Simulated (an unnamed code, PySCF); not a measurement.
# The cost of calculations on C6H6Se

C6H6Se (SMILES C#CC1C=CC[Se]1) has 13 atoms, and is taken here as neutral and with spin multiplicity 1.

Neighbour distances: C–Se 1.98 to 2.02 Å, C–C 1.20 to 1.50 Å, C–H 1.05 to 1.10 Å. Single points, run with the unnamed code. Each run used 4 threads of an Intel Xeon Platinum 8175M (Skylake).
- r²SCAN-D4 (def2-SVP, 146 functions; no search from other starts): 1.8 s; energy −2633.09191 hartree
- HF (STO-3G, 54 functions): 0.34 s; energy −2601.37271 hartree

No ratio is drawn from the two times, since the runs differ in settings.

Neighbour distances: C–Se 1.98 to 2.02 Å, C–C 1.20 to 1.50 Å, C–H 1.05 to 1.10 Å. TDDFT calculation with polarisability, run with PySCF 2.14.0 (with in-house routines). Settings: def2-SVPD (209 functions); density fitting; CAM-B3LYP (1 singlet and 2 triplets). Result: lowest singlet excitation 4.10 eV, HOMO–LUMO gap 7.89 eV.

The r²SCAN-D4/def2-SVP run was launched with `dft run input.yaml --threads 4 --pin off --max-ram 7830MiB --events-out events.jsonl --progress --plain --runs-dir runs`.

Times are wall-clock times, each measured once on a host shared with other jobs, which makes it rough. The times of the unnamed code are those of a development build of December 2026. Unless noted, its times include a search for a lower state from other starts. Results belong to these settings; their convergence is not shown here.
